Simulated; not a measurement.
# C5H7BrO2: results and run times by method

C5H7BrO2 (SMILES COC(=O)C=C(C)Br) has 15 atoms, and is taken here as neutral and with spin multiplicity 1. A run at the r²SCAN-D4/def2-SVP level (165 basis functions) took 2.6 s, on 4 threads of an Arm Neoverse V1.

Neighbour distances: C–Br 1.89 Å, C–O 1.20 to 1.42 Å, C–C 1.33 to 1.49 Å, C–H 1.08 to 1.09 Å. Single points, computed with an electronic-structure code. Each one ran with 4 threads of an Arm Neoverse V1.

| Method | Basis | Energy (hartree) | Wall time | Notes |
| --- | --- | --- | --- | --- |
| r²SCAN-D4 | def2-SVP (165 functions) | −2918.57560 | 2.6 s | no search from other starts |
| HF | STO-3G (60 functions) | −2883.41923 | 0.32 s |  |

No cost ratio is given, since the runs differ in settings.

The r²SCAN-D4/def2-SVP run was launched with `dft run input.yaml --threads 4 --pin off --max-ram 7830MiB --events-out events.jsonl --progress --plain --runs-dir runs`.

Times are wall-clock times, each measured once on a shared host, where other jobs can slow it. The times of the program are those of a development build of December 2026. Unless noted, its times include a search for a lower state from other starts. The results hold for the settings shown, and need not be converged.
